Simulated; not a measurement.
What PBE and PBE0 cost for CO2Pt

CO2Pt has 4 atoms, and is taken here as neutral and with spin multiplicity 3, which need not be its ground state. A run at the PBE0-D4/def2-SVPD level (101 basis functions) took 5.2 s, on 4 threads of an Intel Xeon 6975P-C (Granite Rapids). Every run below took under a minute.

Neighbour distances: C–O 1.15 to 1.16 Å. No bond of normal length joins CO2 and Pt, which come within 2.93 Å. Single points, computed with an electronic-structure code. Settings: unrestricted; core potential. Each run used 4 threads of an Intel Xeon 6975P-C (Granite Rapids).

Method     Basis                      Energy (hartree)  Wall time  Notes
LDA        def2-TZVPPD                −306.33819        9.6 s
PBE-D4     def2-TZVPPD                −307.78685        16 s
r²SCAN-D4  def2-TZVPPD                −307.89152        41 s
B3LYP-D4   def2-TZVPPD                −307.98665        8.4 s
PBE0-D4    def2-SVPD (101 functions)  −307.51042        5.2 s
ωB97M-V    def2-TZVPPD                −307.79744        56 s
B2PLYP     def2-TZVPPD                −307.67653        13 s       3 frozen orbitals

No ratio to PBE-D4/def2-TZVPPD is drawn for the higher levels, because of different settings or searches for a lower state.

The PBE0-D4/def2-SVPD run was launched with:
    dft run input.yaml --threads 4 --pin off --max-ram 10240MiB --backend cpu --events-out ev --progress --plain --runs-dir out

Each time is the wall time of a single run on a host shared with other jobs, which makes it rough. The program was a development build of December 2026, and later builds may differ in speed. Unless noted, its times include a search for a lower state from other starts. The results hold for the settings shown, and need not be converged.
